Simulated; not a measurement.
# The cost of calculations on BSi12N16

The system is a supercell of composition BSi12N16 with a charge of +3 per cell. A run at the HSE06 level (29 atoms, 1×1×1 shifted k mesh) finished in 9.1 s, on 8 threads of an Arm Neoverse V1, building on an earlier run.

Cell: 29 atoms, edges of 7.663, 7.663 and 5.852 Å, angles of 90°, 90° and 120°, 10.26 Å³ per atom. Single points with forces, computed with an electronic-structure code. Settings: a 1×1×1 shifted k mesh; no spin polarisation. Hardware for each run: 8 threads of an Arm Neoverse V1.
- PBE (plane waves to 550 eV with PAW (an earlier set)): 1.9 s; gap 3.48 eV, largest force 0.021 eV/Å
- r²SCAN (plane waves to 500 eV with PAW (an earlier set)): 2.7 s; gap 3.96 eV, largest force 0.268 eV/Å
- HSE06 (plane waves to 420 eV with PAW (an earlier set); started from an earlier run; also populations and analysis of states): 9.1 s; gap 4.95 eV, largest force 0.293 eV/Å

No ratio to PBE is drawn for r²SCAN or HSE06, since the runs differ in settings.

The HSE06 run was launched with `dft run input.yaml --threads 8 --pin off --max-ram 19783MiB --backend cpu --events-out ev --progress --plain --runs-dir out`.

Times are wall-clock times, each measured once on a host shared with other jobs, which makes it rough. The times of the program are those of a development build of December 2026. Gaps lie between the cell's highest filled and lowest empty level on the k mesh. The 1×1×1 mesh is coarse, and a denser one would cost more. Results belong to these settings; their convergence is not shown here.
